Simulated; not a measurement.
# What PBE and PBE0 cost for WO2Br2

WO2Br2 has 5 atoms, and is taken here with a charge of −1 and with spin multiplicity 2. A run at the PBE0-D4/def2-TZVPD level (237 basis functions) needed 19 s, on 4 threads of an Arm Neoverse V1, building on an earlier run. Every run below took under a minute.

Neighbour distances: W–Br 2.43 Å, W–O 1.70 Å. Single points, run with an electronic-structure code. Settings: def2-TZVPD (237 functions); unrestricted; no search from other starts; core potential; started from an earlier run. Each one ran with 4 threads of an Arm Neoverse V1.

| Method | Energy (hartree) | Wall time |
| --- | --- | --- |
| PBE-D4 | −5365.35891 | 8.0 s |
| r²SCAN-D4 | −5366.16968 | 17 s |
| PBE0-D4 | −5365.46081 | 19 s |

No ratio to PBE-D4 is drawn for r²SCAN-D4 or PBE0-D4, because of a start from an earlier run. The highest filled level lies above zero in at least one run, where the extra charge is then held only by the finite basis.

The PBE0-D4 run was launched with `dft run in.yaml --threads 4 --pin off --events-out ev --progress --plain --max-ram 3916MiB`.

Times are wall-clock times, each measured once on a host shared with other jobs, which makes it rough. The program was a development build of December 2026, and later builds may differ in speed. The results hold for the settings shown, and need not be converged.
